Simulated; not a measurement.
# C3H6B2: results and run times by method

C3H6B2 has 11 atoms, and is taken here with a charge of +1 and with spin multiplicity 2. A run at the ωB97M-V/def2-TZVPD level (239 basis functions) finished in 1.7 min, on 2 threads of an Intel Xeon at 2.5 GHz. Every run below took under five minutes.

Neighbour distances include: C–C 1.21 Å, B–C 1.50 to 1.56 Å, B–B 1.66 Å, C–H 1.07 to 1.10 Å. Single point, run with an electronic-structure code. Settings: def2-TZVPD (239 functions); unrestricted; density fitting. ωB97M-V took 1.7 min on 2 threads of an Intel Xeon at 2.5 GHz. Result: energy −167.14509 hartree.

Another geometry was used too. Neighbour distances include: C–C 1.21 Å, B–C 1.64 to 1.73 Å, B–B 1.26 Å, C–H 0.85 to 1.23 Å. No bond of normal length joins C3H4B2, H and H, which come within 1.34 Å. The geometry need not be a minimum. Single point, run with an electronic-structure code. Settings: x2c-TZVPPall (239 functions); unrestricted; no search from other starts. B3LYP-D3(BJ) took 24 s on 2 threads of an Intel Xeon at 2.5 GHz. Result: energy −167.05533 hartree.

The ωB97M-V/def2-TZVPD run was launched with `dft run in.yaml --threads 2 --pin off --events-out ev --progress --plain --max-ram 4352MiB`.

Each time is the wall time of a single run on a host shared with other jobs, which makes it rough. The program was a development build of December 2026, and later builds may differ in speed. Unless noted, its times include a search for a lower state from other starts. The results hold for the settings shown, and need not be converged.
